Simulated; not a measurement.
Timings for CH8NPSi: PBE, CCSD(T) and more

CH8NPSi (SMILES NC[SiH2]P) has 12 atoms, and is taken here as neutral and with spin multiplicity 1. A run at the CCSD(T)/def2-TZVPP level (258 basis functions) needed 88 s, on 4 threads of an Arm Neoverse V2. Every run below took under five minutes.

Neighbour distances include: Si–P 2.26 Å, Si–C 1.88 Å, C–N 1.46 Å, P–H 1.42 Å. Single points, computed with an electronic-structure code. Hardware for each run: 4 threads of an Arm Neoverse V2.

Method     Basis                       Energy (hartree)  Correlation energy (hartree)  HOMO–LUMO gap (eV)  Dipole (D)  Wall time  Notes
PBE-D4     def2-TZVPP (258 functions)  −728.13772        –                             4.87                1.52        2.0 s      also forces
r²SCAN-D4  def2-TZVPP (258 functions)  −728.45920        –                             5.48                1.55        3.9 s      also forces
B3LYP-D4   def2-TZVPP (258 functions)  −728.63250        –                             6.74                1.52        3.8 s      also forces
PBE0-D4    def2-TZVPP (258 functions)  −728.20990        –                             7.21                –           2.4 s
ωB97X-V    def2-TZVPP (258 functions)  −728.44167        –                             11.71               –           6.5 s
B2PLYP     def2-TZVPP (258 functions)  −728.23449        –                             –                   –           4.3 s      12 frozen orbitals
MP2        def2-QZVPP (494 functions)  −727.44908        −0.72652                      –                   –           17 s       12 frozen orbitals
CCSD(T)    def2-TZVPP (258 functions)  −727.46493        −0.76600                      –                   –           88 s       12 frozen orbitals

At the same numerical settings on the same kind of machine, r²SCAN-D4/def2-TZVPP took about 1.9 times as long as PBE-D4/def2-TZVPP, and B3LYP-D4/def2-TZVPP about 1.8 times. No ratio to PBE-D4/def2-TZVPP is drawn for the other higher levels, since the runs differ in settings.

The CCSD(T)/def2-TZVPP run was launched with:
    dft run in.yaml --threads 4 --pin off --events-out ev --progress --plain --max-ram 10444MiB

Each time is the wall time of a single run on a host shared with other jobs, which makes it rough. The times of the program are those of a development build of December 2026. Unless noted, its times include a search for a lower state from other starts. Results belong to these settings; their convergence is not shown here.
